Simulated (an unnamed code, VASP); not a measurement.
# USb at 3 levels of theory: results, times and hardware

The system is a crystal of composition USb. A run at the HSE06 level (2 atoms, 4×4×4 k mesh) finished in 68 min in VASP, with 1 MPI rank on an Intel Xeon Platinum 8375C (Ice Lake).

Cell: 2 atoms, space group F-43m, edges of 5.089 Å, angles of 60°, 46.59 Å³ per atom. Single points with populations, run with VASP 6.6.1. Settings: a 4×4×4 k mesh; spin-polarised.

| Method | Basis | Gap (eV) | Pressure (GPa) | Net moment (μB) | Wall time | Hardware | Notes |
| --- | --- | --- | --- | --- | --- | --- | --- |
| PBE+U | PAW (Sb, U), 500 eV | none | −0.8 | 3.00 | 65 s | 1 MPI rank, AMD EPYC 7R13 (Zen 3) | U = 4 eV on U; also fields on a grid |
| HSE06 | PAW (Sb, U), 400 eV | 0.27 | −1.5 | 3.00 | 68 min | 1 MPI rank, Intel Xeon Platinum 8375C (Ice Lake) |  |

No ratio is drawn from the two times, since the runs differ in hardware and settings. The time of HSE06 includes a first step with PBE, which took 60 s.

Another cell: 2 atoms, space group F-43m, edges of 5.080 Å, angles of 60°, 46.35 Å³ per atom. Single point with forces and stress, computed with the unnamed code. Settings: plane waves to 500 eV with PAW; an 8×8×8 k mesh; no spin polarisation; r²SCAN. Result: no gap, pressure −3.1 GPa, largest force 0.043 eV/Å.

Each step of the HSE06 run was launched with `mpirun -np 1 vasp_std > vasp.out`.

Times are wall-clock times, each measured once on a host shared with other jobs, which makes it rough. Gaps are read on the k mesh, which can miss the band edges. Some runs may not have reached the lowest state. The results hold for the settings shown, and need not be converged.
